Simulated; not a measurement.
# How long does CCSD(T) take for C2H7GaO?

C2H7GaO (SMILES [CH3][GaH][CH2]O) has 11 atoms, and is taken here as neutral and with spin multiplicity 1. A run at the CCSD(T)/def2-TZVPP level (239 basis functions) took 4.2 min, on 4 threads of an Arm Neoverse N1.

Neighbour distances include: Ga–C 1.97 to 1.99 Å, C–O 1.42 Å, Ga–H 1.58 Å, O–H 0.96 Å. Single points, run with an electronic-structure code. Hardware for each run: 4 threads of an Arm Neoverse N1.

| Method | Basis | Energy (hartree) | Correlation energy (hartree) | HOMO–LUMO gap (eV) | Dipole (D) | Wall time | Notes |
| --- | --- | --- | --- | --- | --- | --- | --- |
| LDA | def2-TZVPP (239 functions) | −2076.19890 | – | 3.38 | – | 1.8 s |  |
| BLYP-D4 | def2-TZVPP (239 functions) | −2080.56077 | – | 3.44 | – | 3.1 s |  |
| B97M-V | def2-TZVPP (239 functions) | −2080.14693 | – | 3.94 | – | 15 s |  |
| r²SCAN-D4 | def2-TZVPP (239 functions) | −2080.44089 | – | 4.05 | 1.40 | 7.5 s | also forces |
| HSE06-D4 | def2-TZVPP (239 functions) | −2080.10096 | – | 4.91 | – | 5.5 s |  |
| PBE0-D4 | def2-TZVPP (239 functions) | −2080.11058 | – | 5.68 | – | 4.5 s |  |
| ωB97X-V | def2-TZVPP (239 functions) | −2080.31384 | – | 9.95 | – | 12 s |  |
| PBE-QIDH | def2-TZVPP (239 functions) | −2079.74704 | – | – | – | 8.0 s | 12 frozen orbitals |
| MP2 | def2-QZVPP (470 functions) | −2079.12377 | −1.12162 | – | – | 35 s | 12 frozen orbitals |
| RPA@PBE | def2-TZVPP (239 functions) | −2079.23557 | −1.34104 | – | – | 8.0 s | 12 frozen orbitals |
| CCSD(T) | def2-TZVPP (239 functions) | −2078.84691 | −0.89263 | – | – | 4.2 min | 12 frozen orbitals |

At the same numerical settings on the same kind of machine, PBE-QIDH/def2-TZVPP took about 4.6 times as long as LDA/def2-TZVPP, RPA@PBE/def2-TZVPP about 4.6 times and CCSD(T)/def2-TZVPP about 150 times. No ratio to LDA/def2-TZVPP is drawn for r²SCAN-D4/def2-TZVPP or MP2/def2-QZVPP, since the runs differ in settings.

The CCSD(T)/def2-TZVPP run was launched with `dft run in.yaml --threads 4 --pin off --events-out ev --progress --plain --max-ram 10444MiB`.

Times are wall-clock times, each measured once on a shared host, where other jobs can slow it. The times of the program are those of a development build of December 2026. Unless noted, its times include a search for a lower state from other starts. The results hold for the settings shown, and need not be converged.
